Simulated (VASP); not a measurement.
The cost of calculations on VB17N18

The system is a supercell of composition VB17N18 with a charge of +1 per cell. A run at the r²SCAN level (36 atoms, 3×3×3 k mesh) finished in 4.6 min in VASP, on one NVIDIA H100 GPU and 4 MPI ranks on an AMD EPYC 7R13 (Zen 3).

Cell: 36 atoms, edges of 7.495, 7.495 and 6.636 Å, angles of 90°, 90° and 120°, 8.97 Å³ per atom. Single points with forces, stress and populations, computed with VASP 6.6.1. Settings: a 3×3×3 k mesh; spin-polarised.

Method  Basis                     Largest force (eV/Å)  Net moment (μB)  Wall time  Hardware                                              Notes
PBE     PAW (B, N, V_sv), 520 eV  0.081                 1.00             17 min     1 MPI rank, Intel Xeon                                also fields on a grid
r²SCAN  PAW (B, N, V_sv), 580 eV  0.124                 1.00             4.6 min    1 × NVIDIA H100 + 4 MPI ranks, AMD EPYC 7R13 (Zen 3)  also field gradients

No cost ratio is given, since the runs differ in hardware and settings. The time of r²SCAN includes a first step with PBE, which took 2.1 min.

Each step of the r²SCAN run was launched with:
    mpirun -np 4 vasp_std > vasp.out

Each time is the wall time of a single run on a host shared with other jobs, which makes it rough. Other jobs may have used the GPU too. The results hold for the settings shown, and need not be converged.
